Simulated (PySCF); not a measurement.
# Timings for C4H7BrN2Si: ωB97X-D and PBE0

C4H7BrN2Si (SMILES Cc1cncn1[SiH2]Br) has 15 atoms, and is taken here as neutral and with spin multiplicity 1. An NMR calculation at the PBE0/pcSseg-1 level (202 basis functions) took 43 s in PySCF, on 1 thread of an Arm Neoverse V1. Every run below took under a minute.

Neighbour distances include: Si–Br 2.21 Å, Si–N 1.74 Å, C–N 1.29 to 1.39 Å, C–C 1.36 to 1.48 Å. NMR calculation with field gradients, computed with PySCF 2.14.0 (with in-house routines). Settings: pcSseg-1 (202 functions); density fitting. PBE0 took 43 s on 1 thread of an Arm Neoverse V1. Result: mean C shielding 79.5 ppm, mean H shielding 26.85 ppm, HOMO–LUMO gap 6.27 eV.

Neighbour distances include: Si–Br 2.21 Å, Si–N 1.74 Å, C–N 1.29 to 1.39 Å, C–C 1.36 to 1.48 Å. NMR calculation, computed with PySCF 2.14.0 (with in-house routines). Settings: pcSseg-1 (202 functions); density fitting; continuum solvent, water. ωB97X-D took 46 s on 1 thread of an Arm Neoverse V2. Result: mean C shielding 77.9 ppm, mean H shielding 26.86 ppm, HOMO–LUMO gap 10.11 eV.

Times are wall-clock times, each measured once on a shared host, where other jobs can slow it. The results hold for the settings shown, and need not be converged.
